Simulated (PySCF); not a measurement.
The cost of calculations on C8H7O

C8H7O (SMILES C[c+]1cc1-c1ccco1) has 16 atoms, and is taken here with a charge of +1 and with spin multiplicity 1. An NMR calculation at the PBE0/pcSseg-1 level (188 basis functions) finished in 26 s in PySCF, on 1 thread of an Arm Neoverse V1. Every run below took under a minute.

Neighbour distances: C–O 1.31 to 1.37 Å, C–C 1.36 to 1.44 Å, C–H 1.06 to 1.09 Å. NMR calculations, run with PySCF 2.14.0 (with in-house routines). Settings: density fitting. Each one ran with 1 thread of an Arm Neoverse V1.

Method  Basis                     Mean C shielding (ppm)  Mean H shielding (ppm)  HOMO–LUMO gap (eV)  Wall time  Notes
PBE     pcSseg-1 (188 functions)  48.4                    25.30                   3.31                26 s
PBE0    pcSseg-1 (188 functions)  51.0                    25.27                   5.00                26 s       also field gradients
ωB97X   6-31G (95 functions)      74.8                    26.62                   9.09                14 s

No ratio to PBE/pcSseg-1 is drawn for PBE0/pcSseg-1 or ωB97X/6-31G, since the runs differ in settings.

Each time is the wall time of a single run on a shared host, where other jobs can slow it. Results belong to these settings; their convergence is not shown here.
